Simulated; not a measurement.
# How long does MP2 take for CH3AlCl2Se?

CH3AlCl2Se has 8 atoms, and is taken here with a charge of +1 and with spin multiplicity 2. A run at the MP2/ANO-RCC-VTZP level (217 basis functions) needed 22 s, on 4 threads of an Arm Neoverse V1. Every run below took under a minute.

Neighbour distances: Al–Se 2.28 Å, C–Se 1.97 Å, Al–Cl 2.08 to 2.09 Å, C–H 1.09 Å. Single points with forces, computed with an electronic-structure code. Settings: unrestricted. Hardware for each run: 4 threads of an Arm Neoverse V1.

| Method | Basis | Energy (hartree) | Correlation energy (hartree) | Wall time | Notes |
| --- | --- | --- | --- | --- | --- |
| PBE-D4 | def2-TZVP (208 functions) | −3603.27647 | – | 10 s |  |
| MP2 | ANO-RCC-VTZP (217 functions) | −3632.99832 | −1.12375 | 22 s | no frozen orbitals; density fitting |

No cost ratio is given, since the runs differ in settings.

The MP2/ANO-RCC-VTZP run was launched with `dft run in.yaml --threads 4 --pin off --events-out ev --progress --plain --max-ram 10444MiB`.

Each time is the wall time of a single run on a shared host, where other jobs can slow it. The program was a development build of December 2026, and later builds may differ in speed. Unless noted, its times include a search for a lower state from other starts. Results belong to these settings; their convergence is not shown here.
